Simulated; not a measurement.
# Timings for C2MgN: HF and r²SCAN

C2MgN (SMILES [N]=[C]1[C][Mg]1) has 4 atoms, and is taken here as neutral and with spin multiplicity 2. A run at the r²SCAN-D4/def2-SVP level (60 basis functions) took 5.4 s, on 1 thread of an AMD EPYC (Zen 3).

Neighbour distances: Mg–C 2.01 to 2.52 Å, C–N 1.18 Å, C–C 1.35 Å. Single points, run with an electronic-structure code. Settings: unrestricted. Each run used 1 thread of an AMD EPYC (Zen 3).
- r²SCAN-D4 (def2-SVP, 60 functions; no search from other starts): 5.4 s; energy −330.61352 hartree
- HF (STO-3G, 24 functions): 0.47 s; energy −325.52354 hartree

No cost ratio is given, since the runs differ in settings. ⟨S²⟩ of the unrestricted determinant reaches 2.00, against 0.75 for a pure spin state.

The r²SCAN-D4/def2-SVP run was launched with `dft run input.yaml --threads 1 --pin off --max-ram 2610MiB --events-out events.jsonl --progress --plain --runs-dir runs`.

Times are wall-clock times, each measured once on a shared host, where other jobs can slow it. The program was a development build of December 2026, and later builds may differ in speed. Unless noted, its times include a search for a lower state from other starts. Results belong to these settings; their convergence is not shown here.
